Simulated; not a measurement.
# The cost of calculations on C9H20

C9H20 (SMILES CCC(C(C)C)C(C)C) has 29 atoms, and is taken here as neutral and with spin multiplicity 1. A run at the CCSD(T)/def2-TZVPP level (559 basis functions) needed 2.7 min, on one NVIDIA H100 GPU and 5 threads of an AMD EPYC 7R13 (Zen 3). Every run below took under five minutes.

Neighbour distances: C–C 1.52 to 1.54 Å, C–H 1.09 to 1.10 Å. Single points, run with an electronic-structure code. Each run used one NVIDIA H100 GPU and 5 threads of an AMD EPYC 7R13 (Zen 3).

| Method | Basis | Energy (hartree) | Correlation energy (hartree) | HOMO–LUMO gap (eV) | Dipole (D) | Wall time | Notes |
| --- | --- | --- | --- | --- | --- | --- | --- |
| LDA | def2-TZVPP (559 functions) | −351.75117 | – | 7.16 | – | 8.6 s |  |
| revPBE-D4 | def2-TZVPP (559 functions) | −355.09669 | – | 7.35 | – | 7.0 s |  |
| B97M-V | def2-TZVPP (559 functions) | −355.16018 | – | 7.80 | – | 11 s |  |
| r²SCAN-D4 | def2-TZVPP (559 functions) | −354.91987 | – | 8.21 | 0.14 | 11 s | also forces |
| HF | ANO-RCC-VTZP (550 functions) | −352.72772 | – | – | 0.13 | 20 s | also forces |
| HSE06-D4 | def2-TZVPP (559 functions) | −354.69277 | – | 8.62 | – | 18 s |  |
| PBE0-D4 | def2-TZVPP (559 functions) | −354.71797 | – | 9.39 | – | 11 s |  |
| ωB97X-V | def2-TZVPP (559 functions) | −355.05197 | – | 13.59 | – | 17 s |  |
| B2PLYP | def2-TZVPP (559 functions) | −354.78713 | – | – | – | 13 s | 9 frozen orbitals |
| MP2 | def2-QZVPP (1113 functions) | −354.30457 | −1.70326 | – | – | 34 s | 9 frozen orbitals |
| RPA@PBE | def2-TZVPP (559 functions) | −355.20551 | −2.70476 | – | – | 17 s | 9 frozen orbitals |
| CCSD(T) | def2-TZVPP (559 functions) | −354.35667 | −1.77196 | – | – | 2.7 min | 9 frozen orbitals |

No ratio to LDA/def2-TZVPP is drawn for the higher levels, because of different settings or a GPU on a shared host. A busy host probably lengthened the runs of HSE06-D4/def2-TZVPP and ωB97X-V/def2-TZVPP.

The CCSD(T)/def2-TZVPP run was launched with `dft run in.yaml --threads 5 --pin off --events-out ev --progress --plain --max-ram 66560MiB --backend cuda --devices 0, --max-vram 37GiB`.

Each time is the wall time of a single run on a host shared with other jobs, which makes it rough. Other jobs may have used the GPU too. The program was a development build of December 2026, and later builds may differ in speed. Unless noted, its times include a search for a lower state from other starts. Results belong to these settings; their convergence is not shown here.
